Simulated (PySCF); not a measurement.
# Timings for C5H5F2Sm: PBE and r²SCAN

C5H5F2Sm has 13 atoms, and is taken here with a charge of −1 and with spin multiplicity 1. A run at the r²SCAN level (154 basis functions) needed 60 s in PySCF, on 4 threads of an Intel Xeon at 2.5 GHz (Skylake/Cascade Lake), building on an earlier run. Every run below took under five minutes.

Neighbour distances: Sm–F 2.21 Å, Sm–C 2.99 Å, C–C 1.41 to 1.42 Å, C–H 1.09 Å. Single points with forces, computed with PySCF 2.14.0. Settings: Sm lcecp-0-SVP with ECP52, C def2-SVP, H def2-SVP, F def2-SVP (154 functions); density fitting; 6 f electrons in the core, outside the multiplicity; started from an earlier run. Each one ran with 4 threads of an Intel Xeon at 2.5 GHz (Skylake/Cascade Lake).

| Method | Energy (hartree) | HOMO–LUMO gap (eV) | Wall time |
| --- | --- | --- | --- |
| PBE | −421.55638 | 3.40 | 47 s |
| r²SCAN | −421.80209 | 4.03 | 60 s |

No ratio is drawn from the two times, because of a start from an earlier run.

The r²SCAN run was launched with `OMP_NUM_THREADS=4 python run.py`.

Times are wall-clock times, each measured once on a shared host, where other jobs can slow it. The results hold for the settings shown, and need not be converged.
